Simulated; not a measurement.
# C3H8GaNSi at 3 levels of theory: results, times and hardware

C3H8GaNSi (SMILES [CH3][Ga]([C]#N)[CH2][SiH3]) has 14 atoms, and is taken here as neutral and with spin multiplicity 1. A run at the CCSD(T)/def2-SVP level (146 basis functions) needed 2.3 min, on 2 threads of an AMD EPYC (Zen 3).

Neighbour distances include: Ga–C 1.97 to 1.98 Å, Si–C 1.89 Å, C–N 1.16 Å, Si–H 1.49 Å. Single points, computed with an electronic-structure code. Hardware for each run: 2 threads of an AMD EPYC (Zen 3).
- MP2 (def2-TZVPP, 326 functions; 18 frozen orbitals): 52 s; energy −2386.02754 hartree, correlation energy −1.04283 hartree
- CCSD(T) (def2-SVP, 146 functions; 18 frozen orbitals): 2.3 min; energy −2385.39349 hartree, correlation energy −0.95755 hartree

No cost ratio is given, since the runs differ in settings.

Another geometry was used too. Neighbour distances include: Ga–C 2.01 to 2.04 Å, Si–C 1.91 Å, C–N 1.15 Å, Si–H 1.47 Å. Single point, run with an electronic-structure code. Settings: def2-SVP (146 functions); no search from other starts. r²SCAN-D4 took 12 s on 2 threads of an AMD EPYC (Zen 3). Result: energy −2387.61559 hartree, HOMO–LUMO gap 4.75 eV.

The CCSD(T)/def2-SVP run was launched with `dft run input.yaml --threads 2 --pin off --max-ram 5220MiB --events-out events.jsonl --progress --plain --runs-dir runs`.

Each time is the wall time of a single run on a host shared with other jobs, which makes it rough. The program was a development build of December 2026, and later builds may differ in speed. Unless noted, its times include a search for a lower state from other starts. The results hold for the settings shown, and need not be converged.
